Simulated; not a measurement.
# Li16H3F13 at 2 levels of theory: results, times and hardware

The system is a periodic cell of composition Li16H3F13. A run at the HSE06 level (64 atoms, 1×1×1 k mesh) needed 46 s, on 7 threads of an Arm Neoverse V2.

Cell: 64 atoms, space group P1, edges of 8.017 Å, angles of 90°, 8.05 Å³ per atom. Single points with forces, populations and analysis of states, run with an electronic-structure code. Settings: a 1×1×1 k mesh; no spin polarisation. Hardware for each run: 7 threads of an Arm Neoverse V2.
- r²SCAN (plane waves to 500 eV with PAW): 9.5 s; gap 7.45 eV, largest force 0.044 eV/Å
- HSE06 (plane waves to 420 eV with PAW): 46 s; gap 8.17 eV, largest force 0.028 eV/Å

No ratio is drawn from the two times, since the runs differ in settings.

The HSE06 run was launched with `dft run in.yaml --threads 7 --pin off --max-ram 13300MiB --runs-dir r --events-out ev --progress --plain`.

Each time is the wall time of a single run on a shared host, where other jobs can slow it. The program was a development build of December 2026, and later builds may differ in speed. Gaps are read on the k mesh, which can miss the band edges. The 1×1×1 mesh is coarse, and a denser one would cost more. The results hold for the settings shown, and need not be converged.
